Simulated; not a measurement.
# CB6 at 3 levels of theory: results, times and hardware

CB6 has 7 atoms, and is taken here with a charge of −1 and with spin multiplicity 2. A run at the PBE0-D4/def2-TZVPD level (259 basis functions) finished in 4.6 s, on 4 threads of an AMD EPYC 9R45 (Zen 5).

Neighbour distances: B–C 1.39 to 1.42 Å, B–B 1.51 to 1.96 Å. Single points, run with an electronic-structure code. Settings: def2-TZVPD (259 functions); unrestricted; no search from other starts. Each one ran with 4 threads of an AMD EPYC 9R45 (Zen 5).

| Method | Energy (hartree) | Wall time | Notes |
| --- | --- | --- | --- |
| PBE-D4 | −186.81077 | 1.8 s | started from an earlier run |
| r²SCAN-D4 | −186.96866 | 3.0 s | started from an earlier run |
| PBE0-D4 | −186.82717 | 4.6 s |  |

No ratio to PBE-D4 is drawn for r²SCAN-D4 or PBE0-D4, because of different settings or a start from an earlier run.

The PBE0-D4 run was launched with `dft run in.yaml --threads 4 --pin off --events-out ev --progress --plain --max-ram 4787MiB`.

Times are wall-clock times, each measured once on a host shared with other jobs, which makes it rough. The program was a development build of December 2026, and later builds may differ in speed. The results hold for the settings shown, and need not be converged.
